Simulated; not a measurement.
# The cost of calculations on CuGa16P16

The system is a supercell of composition CuGa16P16. A run at the HSE06 level (33 atoms, 1×1×1 shifted k mesh) finished in 15 s, on one NVIDIA H100 GPU and 2 threads of an AMD EPYC 7R13 (Zen 3).

Cell: 33 atoms, edges of 9.442 Å, angles of 109.5°, 19.64 Å³ per atom. Single points with forces, computed with an electronic-structure code. Settings: spin-polarised; total moment held. Each one ran with one NVIDIA H100 GPU and 2 threads of an AMD EPYC 7R13 (Zen 3).
- LDA (plane waves to 420 eV with PAW (an earlier set); 1×1×1 shifted mesh): 3.0 s; gap 0.14 eV, largest force 0.197 eV/Å, net moment 1.00 μB
- PBE (plane waves to 420 eV with PAW (an earlier set); 2×2×2 shifted mesh): 4.4 s; gap 0.09 eV, largest force 0.364 eV/Å, net moment 1.00 μB
- r²SCAN (plane waves to 500 eV with PAW (an earlier set); 1×1×1 shifted mesh): 3.5 s; gap 0.42 eV, largest force 0.101 eV/Å, net moment 1.00 μB
- HSE06 (plane waves to 420 eV with PAW (an earlier set); 1×1×1 shifted mesh): 15 s; largest force 0.058 eV/Å

No ratio to PBE is drawn for r²SCAN or HSE06, since the runs differ in settings. At one k point in this cell, the results of HSE06 may be off.

Each time is the wall time of a single run on a host shared with other jobs, which makes it rough. Other jobs may have used the GPU too. The times of the program are those of a development build of December 2026. With spin, its times can include a search for a lower state. Gaps lie between the cell's highest filled and lowest empty level on the k mesh. The 1×1×1 mesh is coarse, and a denser one would cost more. The results hold for the settings shown, and need not be converged.
